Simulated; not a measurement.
# How long does CCSD(T) take for C2H5CuN2?

C2H5CuN2 has 10 atoms, and is taken here as neutral and with spin multiplicity 1. A run at the CCSD(T)/def2-TZVP level (199 basis functions) needed 93 s, on 4 threads of an AMD EPYC 7R43 (Zen 3), building on an earlier run. Every run below took under five minutes.

Neighbour distances include: Cu–N 1.80 Å, Cu–C 1.78 Å, C–N 1.18 to 1.40 Å, N–H 1.02 Å. Single points, computed with an electronic-structure code. Settings: def2-TZVP (199 functions); no search from other starts; started from an earlier run.

| Method | Energy (hartree) | Correlation energy (hartree) | HOMO–LUMO gap (eV) | Wall time | Hardware | Notes |
| --- | --- | --- | --- | --- | --- | --- |
| PBE-D4 | −1828.85713 | – | 2.30 | 2.4 s | 4 threads, AMD EPYC 7R43 (Zen 3) |  |
| B97M-V | −1828.95913 | – | 2.62 | 8.0 s | 4 threads, AMD EPYC 7R43 (Zen 3) |  |
| r²SCAN-D4 | −1829.20373 | – | 2.64 | 4.9 s | 4 threads, AMD EPYC 7R43 (Zen 3) |  |
| HF | −1826.50530 | – | 10.18 | 2.5 s | 4 threads, AMD EPYC 7R43 (Zen 3) |  |
| LC-ωPBE | −1828.97836 | – | 9.16 | 2.9 s | 4 threads, AMD EPYC 7R43 (Zen 3) |  |
| PBE0-D4 | −1828.84593 | – | 4.20 | 3.7 s | 4 threads, AMD EPYC 7R43 (Zen 3) |  |
| ωB97M-V | −1829.14209 | – | 8.51 | 10 s | 4 threads, AMD EPYC 7R43 (Zen 3) |  |
| PBE-QIDH | −1828.52595 | – | – | 6.5 s | 4 threads, AMD EPYC 7R43 (Zen 3) | 13 frozen orbitals |
| MP2 | −1827.71903 | −1.21372 | – | 5.0 s | 2 threads, Arm Neoverse V1 | 13 frozen orbitals |
| RPA@PBE | −1828.14195 | −1.73465 | – | 4.6 s | 4 threads, AMD EPYC 7R43 (Zen 3) | 13 frozen orbitals |
| CCSD(T) | −1827.71751 | −1.21220 | – | 93 s | 4 threads, AMD EPYC 7R43 (Zen 3) | 13 frozen orbitals |

No ratio to PBE-D4 is drawn for the higher levels, because of different hardware or a start from an earlier run. MP2 gives 100 % of the correlation energy of CCSD(T).

The CCSD(T) run was launched with `dft run in.yaml --threads 4 --pin off --events-out ev --progress --plain --max-ram 3916MiB`.

Times are wall-clock times, each measured once on a shared host, where other jobs can slow it. The times of the program are those of a development build of December 2026. The results hold for the settings shown, and need not be converged.
